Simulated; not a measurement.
C3H5NO: results and run times by method

C3H5NO has 10 atoms, and is taken here with a charge of −1 and with spin multiplicity 2. A run at the B2GP-PLYP/def2-mTZVP level (115 basis functions) finished in 16 s, on 2 threads of an AMD EPYC 9R45 (Zen 5).

Neighbour distances include: C–O 1.40 to 1.45 Å, C–N 1.38 Å, C–C 1.34 to 1.50 Å, N–H 1.01 Å. Single point with forces, computed with an electronic-structure code. Settings: def2-mTZVP (115 functions); unrestricted. B3LYP-D3(BJ)-ATM took 3.1 s on 2 threads of an AMD EPYC 9R45 (Zen 5). Result: energy −247.23175 hartree.

Another geometry was used too. Neighbour distances include: C–O 1.38 to 1.50 Å, C–N 1.58 Å, C–C 1.34 to 1.42 Å, N–H 0.88 to 0.93 Å. The geometry need not be a minimum. Single point with forces, run with an electronic-structure code. Settings: def2-mTZVP (115 functions); unrestricted. B2GP-PLYP (5 frozen orbitals) took 16 s on 2 threads of an AMD EPYC 9R45 (Zen 5). Result: energy −246.78911 hartree.

The B2GP-PLYP run was launched with:
    dft run in.yaml --threads 2 --pin off --events-out ev --progress --plain --max-ram 4352MiB

Each time is the wall time of a single run on a host shared with other jobs, which makes it rough. The program was a development build of December 2026, and later builds may differ in speed. Unless noted, its times include a search for a lower state from other starts. The results hold for the settings shown, and need not be converged.
